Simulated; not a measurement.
# PS2: results and run times by method

PS2 has 3 atoms, and is taken here with a charge of +1 and with spin multiplicity 1. A run at the CCSD(T)/def2-QZVPP level (210 basis functions) needed 41 s, on 1 thread of an Arm Neoverse V1. Every run below took under a minute.

Neighbour distances: P–S 1.91 Å. Single points, run with an electronic-structure code.

| Method | Basis | Energy (hartree) | Correlation energy (hartree) | Wall time | Hardware | Notes |
| --- | --- | --- | --- | --- | --- | --- |
| LDA | cc-pVDZ (54 functions) | −1133.41426 | – | 5.0 s | 1 thread, Arm Neoverse V1 | unrestricted |
| PBE | cc-pVDZ (54 functions) | −1136.91978 | – | 13 s | 1 thread, Arm Neoverse V1 | unrestricted |
| r²SCAN | cc-pVDZ (54 functions) | −1137.32475 | – | 38 s | 1 thread, Arm Neoverse V1 | unrestricted |
| HF | cc-pVDZ (54 functions) | −1135.48297 | – | 5.5 s | 1 thread, Arm Neoverse V1 | unrestricted |
| B3LYP | cc-pVDZ (54 functions) | −1137.44790 | – | 7.5 s | 1 thread, Arm Neoverse V1 | unrestricted |
| PBE0 | cc-pVDZ (54 functions) | −1136.99170 | – | 7.5 s | 1 thread, Arm Neoverse V1 | unrestricted |
| ωB97M-V | cc-pVDZ (54 functions) | −1137.33592 | – | 34 s | 1 thread, Arm Neoverse V1 | unrestricted |
| B2PLYP | cc-pVDZ (54 functions) | −1136.99491 | – | 14 s | 1 thread, Arm Neoverse V1 | 15 frozen orbitals; unrestricted |
| RPA@PBE | cc-pVDZ (54 functions) | −1136.03944 | −0.62375 | 19 s | 1 thread, Arm Neoverse V1 | 15 frozen orbitals; unrestricted |
| SC-NEVPT2(2,2) | cc-pVDZ (54 functions) | −1135.83685 | – | 2.0 s | 1 thread, Arm Neoverse V1 | frozen core |
| CCSD(T) | cc-pVDZ (54 functions) | −1135.88487 | −0.43505 | 1.1 s | 1 thread, Arm Neoverse V1 | 15 frozen orbitals |
| CCSD(T) | def2-TZVPP (126 functions) | −1136.03621 | −0.54781 | 2.7 s | 1 × NVIDIA H100 + 2 threads, AMD EPYC 7R13 (Zen 3) | 15 frozen orbitals |
| CCSD(T) | def2-QZVPP (210 functions) | −1136.10418 | −0.58376 | 41 s | 1 thread, Arm Neoverse V1 | 15 frozen orbitals |
| CCSDT(Q) | cc-pVDZ (54 functions) | −1135.89013 | −0.44031 | 16 s | 1 thread, Arm Neoverse V1 | 15 frozen orbitals |

No ratio to PBE/cc-pVDZ is drawn for the higher levels, because of different hardware or settings or searches for a lower state. ⟨S²⟩ of the unrestricted determinant reaches 0.98, against 0.00 for a pure spin state. CCSDT(Q)/cc-pVDZ lies 5.26 millihartree below CCSD(T)/cc-pVDZ.

The CCSD(T)/def2-QZVPP run was launched with `dft run in.yaml --threads 1 --pin off --events-out ev --progress --plain --max-ram 2393MiB`.

Times are wall-clock times, each measured once on a shared host, where other jobs can slow it. Other jobs may have used the GPU too. The times of the program are those of a development build of December 2026. Unless noted, its times include a search for a lower state from other starts. Results belong to these settings; their convergence is not shown here.
